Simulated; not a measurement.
# C2H7AlFN: results and run times by method

C2H7AlFN has 12 atoms, and is taken here with a charge of −1 and with spin multiplicity 2. A run at the r²SCAN0-D3(BJ)/def2-TZVPP level (264 basis functions) needed 96 s, on 4 threads of an AMD EPYC 9R45 (Zen 5).

Neighbour distances include: Al–N 1.77 Å, Al–C 1.95 to 1.99 Å, C–F 1.41 Å, N–H 1.01 Å. Single points, run with an electronic-structure code. Settings: unrestricted. Each run used 4 threads of an AMD EPYC 9R45 (Zen 5).

| Method | Basis | Energy (hartree) | Wall time | Notes |
| --- | --- | --- | --- | --- |
| r²SCAN | aug-cc-pVTZ (395 functions) | −477.43334 | 3.7 s | no search from other starts |
| r²SCAN0-D3(BJ) | def2-TZVPP (264 functions) | −477.35911 | 96 s |  |

No ratio is drawn from the two times, since the runs differ in settings.

The r²SCAN0-D3(BJ)/def2-TZVPP run was launched with `dft run in.yaml --threads 4 --pin off --events-out ev --progress --plain --max-ram 10444MiB`.

Times are wall-clock times, each measured once on a shared host, where other jobs can slow it. The program was a development build of December 2026, and later builds may differ in speed. Unless noted, its times include a search for a lower state from other starts. Results belong to these settings; their convergence is not shown here.
